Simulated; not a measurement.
# CH2Al2F at 2 levels of theory: results, times and hardware

CH2Al2F (SMILES [F][Al]1[CH2][Al+]1) has 6 atoms, and is taken here with a charge of +1 and with spin multiplicity 1. A run at the r²SCAN-D4/def2-SVP level (74 basis functions) finished in 2.0 s, on 1 thread of an AMD EPYC 7R43 (Zen 3).

Neighbour distances: Al–Al 2.66 Å, Al–F 1.63 Å, Al–C 1.99 to 2.03 Å, C–H 1.11 Å. Single points, run with an electronic-structure code. Each run used 1 thread of an AMD EPYC 7R43 (Zen 3).

| Method | Basis | Energy (hartree) | HOMO–LUMO gap (eV) | Wall time | Notes |
| --- | --- | --- | --- | --- | --- |
| r²SCAN-D4 | def2-SVP (74 functions) | −623.37445 | 2.04 | 2.0 s | no search from other starts |
| HF | STO-3G (30 functions) | −614.47219 | – | 0.22 s |  |

No cost ratio is given, since the runs differ in settings.

The r²SCAN-D4/def2-SVP run was launched with `dft run input.yaml --threads 1 --pin off --max-ram 2610MiB --events-out events.jsonl --progress --plain --runs-dir runs`.

Each time is the wall time of a single run on a shared host, where other jobs can slow it. The program was a development build of December 2026, and later builds may differ in speed. Unless noted, its times include a search for a lower state from other starts. The results hold for the settings shown, and need not be converged.
